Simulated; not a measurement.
# How long does PBE0 take for B3P3H12?

B3P3H12 has 18 atoms, and is taken here with a charge of −1 and with spin multiplicity 2. A run at the PBE0-D4/def2-TZVPD level (348 basis functions) needed 42 s, on 4 threads of an Arm Neoverse V2. Every run below took under a minute.

Neighbour distances: B–P 1.95 Å, P–H 1.42 Å, B–H 1.21 to 1.22 Å. Single points, computed with an electronic-structure code. Settings: def2-TZVPD (348 functions); unrestricted; no search from other starts. Each run used 4 threads of an Arm Neoverse V2.

| Method | Energy (hartree) | Wall time | Notes |
| --- | --- | --- | --- |
| BLYP-D4 | −1105.87789 | 15 s | started from an earlier run |
| PBE-D4 | −1105.32658 | 15 s | started from an earlier run |
| PBE0-D4 | −1105.44344 | 42 s |  |

No ratio to PBE-D4 is drawn for PBE0-D4, since the runs differ in settings. The highest filled level lies above zero in at least one run, where the extra charge is then held only by the finite basis.

The PBE0-D4 run was launched with `dft run in.yaml --threads 4 --pin off --events-out ev --progress --plain --max-ram 4787MiB`.

Times are wall-clock times, each measured once on a host shared with other jobs, which makes it rough. The times of the program are those of a development build of December 2026. Results belong to these settings; their convergence is not shown here.
